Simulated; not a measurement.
# What PBE and RPA@PBE cost for Ga3P3H6F6

Ga3P3H6F6 has 18 atoms, and is taken here as neutral and with spin multiplicity 1. A run at the RPA@PBE/def2-SVP level (264 basis functions) took 16 s, on 4 threads of an Arm Neoverse V2, building on an earlier run. Every run below took under a minute.

Neighbour distances: Ga–P 2.36 to 2.39 Å, Ga–F 1.75 to 1.80 Å, P–H 1.41 to 1.42 Å. Single points, run with an electronic-structure code. Settings: no search from other starts. Each run used 4 threads of an Arm Neoverse V2.

| Method | Basis | Energy (hartree) | Correlation energy (hartree) | HOMO–LUMO gap (eV) | Wall time | Notes |
| --- | --- | --- | --- | --- | --- | --- |
| PBE-D4 | def2-SVP (264 functions) | −7398.24089 | – | 5.08 | 7.0 s | started from an earlier run |
| r²SCAN-D4 | def2-TZVP (477 functions) | −7401.65108 | – | 5.38 | 31 s | started from an earlier run |
| HF | 6-31G (186 functions) | −7391.23531 | – | 13.18 | 5.5 s |  |
| B3LYP-D4 | 6-31G (186 functions) | −7400.67656 | – | 6.63 | 9.0 s |  |
| PBE0-D4 | def2-SVP (264 functions) | −7398.45249 | – | 7.20 | 14 s | started from an earlier run |
| MP2 | def2-SVP (264 functions) | −7393.04493 | −2.12379 | – | 17 s | 48 frozen orbitals; started from an earlier run |
| RPA@PBE | def2-SVP (264 functions) | −7393.90123 | −3.17514 | – | 16 s | 48 frozen orbitals; started from an earlier run |

At the same numerical settings on the same kind of machine, B3LYP-D4/6-31G took about 1.6 times as long as HF/6-31G. No ratio to HF/6-31G is drawn for PBE0-D4/def2-SVP, MP2/def2-SVP or RPA@PBE/def2-SVP, since the runs differ in settings.

The RPA@PBE/def2-SVP run was launched with `dft run in.yaml --threads 4 --pin off --events-out ev --progress --plain --max-ram 6963MiB`.

Times are wall-clock times, each measured once on a shared host, where other jobs can slow it. The times of the program are those of a development build of December 2026. Results belong to these settings; their convergence is not shown here.
